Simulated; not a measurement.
# How long does CCSD(T) take for AlB2NH6?

AlB2NH6 has 10 atoms, and is taken here as neutral and with spin multiplicity 1. A run at the CCSD(T)/def2-TZVPP level (219 basis functions) needed 63 s, on 2 threads of an Arm Neoverse V2. Every run below took under five minutes.

Neighbour distances include: Al–N 1.77 Å, Al–B 2.23 to 2.31 Å, B–B 1.46 Å, Al–H 1.58 Å. Single points, run with an electronic-structure code. Each one ran with 2 threads of an Arm Neoverse V2.

| Method | Basis | Energy (hartree) | Correlation energy (hartree) | HOMO–LUMO gap (eV) | Dipole (D) | Wall time | Notes |
| --- | --- | --- | --- | --- | --- | --- | --- |
| BLYP-D4 | def2-TZVPP (219 functions) | −350.48146 | – | 3.89 | – | 2.5 s |  |
| revPBE-D4 | def2-TZVPP (219 functions) | −350.45346 | – | 3.94 | – | 2.3 s |  |
| B97M-V | def2-TZVPP (219 functions) | −350.48136 | – | 4.34 | – | 10 s |  |
| r²SCAN-D4 | def2-TZVPP (219 functions) | −350.42719 | – | 4.32 | 2.03 | 6.0 s | also forces |
| CAM-B3LYP-D4 | def2-TZVPP (219 functions) | −350.46349 | – | 8.05 | – | 3.6 s |  |
| HSE06-D4 | def2-TZVPP (219 functions) | −350.25503 | – | 4.99 | – | 3.3 s |  |
| PBE0-D4 | def2-TZVPP (219 functions) | −350.26875 | – | 5.76 | – | 3.0 s |  |
| PBE-QIDH | def2-TZVPP (219 functions) | −350.15682 | – | – | – | 6.0 s | 8 frozen orbitals |
| MP2 | def2-QZVPP (421 functions) | −349.81486 | −0.55950 | – | – | 21 s | 8 frozen orbitals |
| RPA@PBE | def2-TZVPP (219 functions) | −350.12119 | −0.91845 | – | – | 6.5 s | 8 frozen orbitals |
| CCSD(T) | def2-TZVPP (219 functions) | −349.83082 | −0.58835 | – | – | 63 s | 8 frozen orbitals |

On like hardware and at like settings, PBE-QIDH/def2-TZVPP took about 2.4 times as long as BLYP-D4/def2-TZVPP, RPA@PBE/def2-TZVPP about 2.6 times and CCSD(T)/def2-TZVPP about 25 times. No ratio to BLYP-D4/def2-TZVPP is drawn for r²SCAN-D4/def2-TZVPP or MP2/def2-QZVPP, since the runs differ in settings.

The CCSD(T)/def2-TZVPP run was launched with `dft run in.yaml --threads 2 --pin off --events-out ev --progress --plain --max-ram 4352MiB`.

Times are wall-clock times, each measured once on a host shared with other jobs, which makes it rough. The times of the program are those of a development build of December 2026. Unless noted, its times include a search for a lower state from other starts. Results belong to these settings; their convergence is not shown here.
